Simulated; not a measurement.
# C12H10F2W at 3 levels of theory: results, times and hardware

C12H10F2W has 25 atoms, and is taken here with a charge of −1 and with spin multiplicity 2. A run at the PBE0-D4/def2-SVP level (278 basis functions) took 53 s, on 4 threads of an Arm Neoverse V2. Every run below took under five minutes.

Neighbour distances: W–C 2.26 to 2.32 Å, C–F 1.35 Å, C–C 1.41 to 1.44 Å, C–H 1.09 Å. Single points, computed with an electronic-structure code. Settings: def2-SVP (278 functions); unrestricted; no search from other starts; core potential. Hardware for each run: 4 threads of an Arm Neoverse V2.

| Method | Energy (hartree) | Wall time | Notes |
| --- | --- | --- | --- |
| PBE-D4 | −728.87631 | 39 s | started from an earlier run |
| r²SCAN-D4 | −729.26123 | 91 s | started from an earlier run |
| PBE0-D4 | −728.86014 | 53 s |  |

No ratio to PBE-D4 is drawn for r²SCAN-D4 or PBE0-D4, because of different settings or a start from an earlier run. The highest filled level lies above zero in at least one run, where the extra charge is then held only by the finite basis.

The PBE0-D4 run was launched with `dft run in.yaml --threads 4 --pin off --events-out ev --progress --plain --max-ram 6963MiB`.

Times are wall-clock times, each measured once on a shared host, where other jobs can slow it. The times of the program are those of a development build of December 2026. Results belong to these settings; their convergence is not shown here.
